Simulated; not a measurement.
CClGa: results and run times by method

CClGa has 3 atoms, and is taken here with a charge of +1 and with spin multiplicity 2. A run at the CCSDT(Q)/cc-pVDZ level (59 basis functions) needed 51 s, on 1 thread of an Intel Xeon Platinum 8488C (Sapphire Rapids). Every run below took under a minute.

Neighbour distances: Ga–Cl 2.12 Å, Ga–C 1.92 Å. Single points, computed with an electronic-structure code.

Method    Basis                    Energy (hartree)  Correlation energy (hartree)  Wall time  Hardware                                               Notes
BLYP      cc-pVDZ (59 functions)   −2422.72441       –                             8.5 s      1 thread, Intel Xeon Platinum 8488C (Sapphire Rapids)  unrestricted
PBE       cc-pVDZ (59 functions)   −2422.12794       –                             8.0 s      1 thread, Intel Xeon Platinum 8488C (Sapphire Rapids)  unrestricted
r²SCAN    cc-pVDZ (59 functions)   −2422.59186       –                             18 s       1 thread, Intel Xeon Platinum 8488C (Sapphire Rapids)  unrestricted
HF        cc-pVDZ (59 functions)   −2420.18953       –                             3.9 s      1 thread, Intel Xeon Platinum 8488C (Sapphire Rapids)  unrestricted
B3LYP     cc-pVDZ (59 functions)   −2422.72047       –                             5.5 s      1 thread, Intel Xeon Platinum 8488C (Sapphire Rapids)  unrestricted
PBE0      cc-pVDZ (59 functions)   −2422.20470       –                             6.0 s      1 thread, Intel Xeon Platinum 8488C (Sapphire Rapids)  unrestricted
ωB97M-V   cc-pVDZ (59 functions)   −2422.51984       –                             12 s       1 thread, Intel Xeon Platinum 8488C (Sapphire Rapids)  unrestricted
B2PLYP    cc-pVDZ (59 functions)   −2422.05901       –                             12 s       1 thread, Intel Xeon Platinum 8488C (Sapphire Rapids)  20 frozen orbitals; unrestricted
MP2       cc-pVDZ (59 functions)   −2420.41789       −0.22836                      6.5 s      1 thread, Intel Xeon Platinum 8488C (Sapphire Rapids)  20 frozen orbitals; unrestricted
RPA@PBE   cc-pVDZ (59 functions)   −2420.58447       −0.44728                      14 s       1 thread, Intel Xeon Platinum 8488C (Sapphire Rapids)  20 frozen orbitals; unrestricted
CCSD(T)   cc-pVDZ (59 functions)   −2420.46744       −0.27791                      26 s       1 thread, Intel Xeon Platinum 8488C (Sapphire Rapids)  20 frozen orbitals; unrestricted
CCSD(T)   cc-pVTZ (107 functions)  −2420.64760       −0.35993                      15 s       1 × NVIDIA H100 + 2 threads, AMD EPYC 7R13 (Zen 3)     20 frozen orbitals; unrestricted
CCSDT(Q)  cc-pVDZ (59 functions)   −2420.46938       −0.29708                      51 s       1 thread, Intel Xeon Platinum 8488C (Sapphire Rapids)  20 frozen orbitals; restricted open-shell

No ratio to PBE/cc-pVDZ is drawn for the higher levels, because of different hardware or settings or searches for a lower state. ⟨S²⟩ of the unrestricted determinant reaches 1.46, against 0.75 for a pure spin state. MP2/cc-pVDZ gives 82 % of the correlation energy of CCSD(T)/cc-pVDZ.

The CCSDT(Q)/cc-pVDZ run was launched with:
    dft run in.yaml --threads 1 --pin off --events-out ev --progress --plain --max-ram 2393MiB

Each time is the wall time of a single run on a shared host, where other jobs can slow it. Other jobs may have used the GPU too. The program was a development build of December 2026, and later builds may differ in speed. Unless noted, its times include a search for a lower state from other starts. The results hold for the settings shown, and need not be converged.
